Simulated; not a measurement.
# C6H8Br at 2 levels of theory: results, times and hardware

C6H8Br (SMILES C[C+](C)C1=CC1Br) has 15 atoms, and is taken here with a charge of +1 and with spin multiplicity 1. A run at the r²SCAN-D4/def2-SVP level (156 basis functions) finished in 2.8 s, on 4 threads of an Arm Neoverse V1. Every run below took under ten seconds.

Neighbour distances: C–Br 1.93 Å, C–C 1.33 to 1.55 Å, C–H 1.07 to 1.10 Å. Single points, computed with an electronic-structure code. Each one ran with 4 threads of an Arm Neoverse V1.

| Method | Basis | Energy (hartree) | Wall time | Notes |
| --- | --- | --- | --- | --- |
| r²SCAN-D4 | def2-SVP (156 functions) | −2806.60261 | 2.8 s | no search from other starts |
| HF | STO-3G (56 functions) | −2773.41913 | 0.28 s |  |

No ratio is drawn from the two times, since the runs differ in settings.

The r²SCAN-D4/def2-SVP run was launched with `dft run input.yaml --threads 4 --pin off --max-ram 7830MiB --events-out events.jsonl --progress --plain --runs-dir runs`.

Each time is the wall time of a single run on a host shared with other jobs, which makes it rough. The times of the program are those of a development build of December 2026. Unless noted, its times include a search for a lower state from other starts. The results hold for the settings shown, and need not be converged.
